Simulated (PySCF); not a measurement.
What ωB97X and B3LYP cost for C6H3

C6H3 (SMILES C#CC#C[C+]=C) has 9 atoms, and is taken here with a charge of +1 and with spin multiplicity 1. A run at the B3LYP-D3(BJ)/def2-TZVP level (204 basis functions) took 17 s in PySCF, on 1 thread of an Intel Xeon at 2.5 GHz. Every run below took under a minute.

Neighbour distances: C–C 1.23 to 1.34 Å, C–H 1.08 to 1.10 Å. Single point, computed with PySCF 2.14.0 (with in-house routines). Settings: def2-TZVP (204 functions); density fitting. ωB97X-D3(BJ) took 8.0 s on 1 thread of an Intel Xeon Platinum 8559C (Emerald Rapids). Result: energy −230.11228 hartree, HOMO–LUMO gap 7.25 eV.

Another geometry was used too. Neighbour distances: C–C 1.22 to 1.33 Å, C–H 1.06 to 1.08 Å. Single point, computed with PySCF 2.14.0 (with in-house routines). Settings: def2-TZVP (204 functions); density fitting. B3LYP-D3(BJ) took 17 s on 1 thread of an Intel Xeon at 2.5 GHz. Result: energy −230.06054 hartree, HOMO–LUMO gap 2.91 eV.

Each time is the wall time of a single run on a host shared with other jobs, which makes it rough. Results belong to these settings; their convergence is not shown here.
